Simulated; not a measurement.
# Timings for Ga31SbAs32: PBEsol and HSE06

The system is a supercell of composition Ga31SbAs32. A run at the HSE06 level (64 atoms, 1×1×1 shifted k mesh) took 40 s, on one NVIDIA GB200 GPU and 8 threads of an Arm Neoverse V2. Every run below took under a minute.

Cell: 64 atoms, edges of 11.320 Å, angles of 90°, 22.67 Å³ per atom. Single point with forces, populations and analysis of states, computed with an electronic-structure code. Settings: plane waves to 420 eV with PAW; a 1×1×1 shifted k mesh; no spin polarisation; symmetry off. HSE06 took 40 s on one NVIDIA GB200 GPU and 8 threads of an Arm Neoverse V2. Result: largest force 0.127 eV/Å.

At one k point in this cell, the results of HSE06 may be off.

Starting cell: 64 atoms, edges of 11.320 Å, angles of 90°, 22.67 Å³ per atom. Its atoms' positions may differ from those above. Relaxation of the atoms, run with an electronic-structure code. Further output: populations. Settings: plane waves to 420 eV with PAW; a 1×1×1 shifted k mesh; no spin polarisation; symmetry off. PBEsol took 6.9 s on one NVIDIA GB200 GPU and 8 threads of an Arm Neoverse V2. Result: gap 0.78 eV.

The HSE06 run was launched with `dft run in.yaml --threads 8 --pin off --max-ram 118750MiB --runs-dir r --events-out ev --progress --plain --backend cuda --devices 0, --max-vram 170GiB`.

Each time is the wall time of a single run on a shared host, where other jobs can slow it. Other jobs may have used the GPU too. The program was a development build of December 2026, and later builds may differ in speed. Gaps lie between the cell's highest filled and lowest empty level on the k mesh. The results hold for the settings shown, and need not be converged.
